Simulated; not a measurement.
# What HF and r²SCAN cost for CHAlClSi

CHAlClSi (SMILES Cl[Si]1=[C][AlH]1) has 5 atoms, and is taken here as neutral and with spin multiplicity 2. A run at the r²SCAN-D4/def2-SVP level (73 basis functions) finished in 8.1 s, on 1 thread of an Arm Neoverse N1. Every run below took under ten seconds.

Neighbour distances include: Si–Cl 2.08 Å, Al–Si 2.75 Å, Si–C 1.79 Å, Al–C 1.89 Å. Single points, run with an electronic-structure code. Settings: unrestricted. Hardware for each run: 1 thread of an Arm Neoverse N1.

| Method | Basis | Energy (hartree) | Wall time | Notes |
| --- | --- | --- | --- | --- |
| r²SCAN-D4 | def2-SVP (73 functions) | −1030.28882 | 8.1 s | no search from other starts |
| HF | STO-3G (33 functions) | −1017.01524 | 2.1 s |  |

No ratio is drawn from the two times, since the runs differ in settings. ⟨S²⟩ of the unrestricted determinant reaches 1.17, against 0.75 for a pure spin state.

The r²SCAN-D4/def2-SVP run was launched with `dft run input.yaml --threads 1 --pin off --max-ram 2610MiB --events-out events.jsonl --progress --plain --runs-dir runs`.

Each time is the wall time of a single run on a shared host, where other jobs can slow it. The times of the program are those of a development build of December 2026. Unless noted, its times include a search for a lower state from other starts. The results hold for the settings shown, and need not be converged.
